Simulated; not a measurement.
# Si2PH at 2 levels of theory: results, times and hardware

Si2PH (SMILES [Si]=[Si]=P) has 4 atoms, and is taken here as neutral and with spin multiplicity 3, which need not be its ground state. A run at the r²SCAN-D4/def2-SVP level (59 basis functions) took 1.3 s, on 1 thread of an Intel Xeon 6975P-C (Granite Rapids). Every run below took under ten seconds.

Neighbour distances: Si–P 2.14 Å, Si–Si 2.19 Å, P–H 1.40 Å. Single points, computed with an electronic-structure code. Settings: unrestricted. Hardware for each run: 1 thread of an Intel Xeon 6975P-C (Granite Rapids).
- r²SCAN-D4 (def2-SVP, 59 functions; no search from other starts): 1.3 s; energy −920.45954 hartree
- HF (STO-3G, 28 functions): 0.70 s; energy −908.51509 hartree

No cost ratio is given, since the runs differ in settings. ⟨S²⟩ of the unrestricted determinant reaches 2.50, against 2.00 for a pure spin state.

The r²SCAN-D4/def2-SVP run was launched with `dft run input.yaml --threads 1 --pin off --max-ram 2610MiB --events-out events.jsonl --progress --plain --runs-dir runs`.

Each time is the wall time of a single run on a host shared with other jobs, which makes it rough. The program was a development build of December 2026, and later builds may differ in speed. Unless noted, its times include a search for a lower state from other starts. The results hold for the settings shown, and need not be converged.
